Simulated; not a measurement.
# The cost of calculations on LiSi3

LiSi3 has 4 atoms, and is taken here with a charge of −1 and with spin multiplicity 1. A run at the CCSD(T)/def2-TZVPPD level (166 basis functions) took 14 s, on 4 threads of an Arm Neoverse V1, building on an earlier run. Every run below took under a minute.

Neighbour distances: Si–Si 2.34 Å, Li–Si 2.57 Å. Single points, computed with an electronic-structure code. Settings: no search from other starts; started from an earlier run. Each run used 4 threads of an Arm Neoverse V1.
- PBE-D4 (def2-TZVPD, 146 functions; also forces): 1.7 s; energy −875.55566 hartree, HOMO–LUMO gap 0.66 eV
- r²SCAN-D4 (def2-TZVPD, 146 functions): 2.9 s; energy −875.91643 hartree, HOMO–LUMO gap 1.06 eV
- PBE0-D4 (def2-TZVPD, 146 functions): 1.4 s; energy −875.62614 hartree, HOMO–LUMO gap 1.81 eV
- ωB97X-V (def2-TZVPD, 146 functions): 5.5 s; energy −875.83119 hartree, HOMO–LUMO gap 4.55 eV
- PBE-QIDH (def2-TZVPD, 146 functions; 15 frozen orbitals): 3.2 s; energy −875.35491 hartree
- CCSD(T) (def2-TZVPPD, 166 functions; 15 frozen orbitals): 14 s; energy −874.64378 hartree, correlation energy −0.44855 hartree

No ratio to PBE-D4/def2-TZVPD is drawn for the higher levels, since the runs differ in settings. The highest filled level lies above zero in at least one run, where the extra charge is then held only by the finite basis.

The CCSD(T)/def2-TZVPPD run was launched with `dft run in.yaml --threads 4 --pin off --events-out ev --progress --plain --max-ram 3916MiB`.

Each time is the wall time of a single run on a shared host, where other jobs can slow it. The program was a development build of December 2026, and later builds may differ in speed. The results hold for the settings shown, and need not be converged.
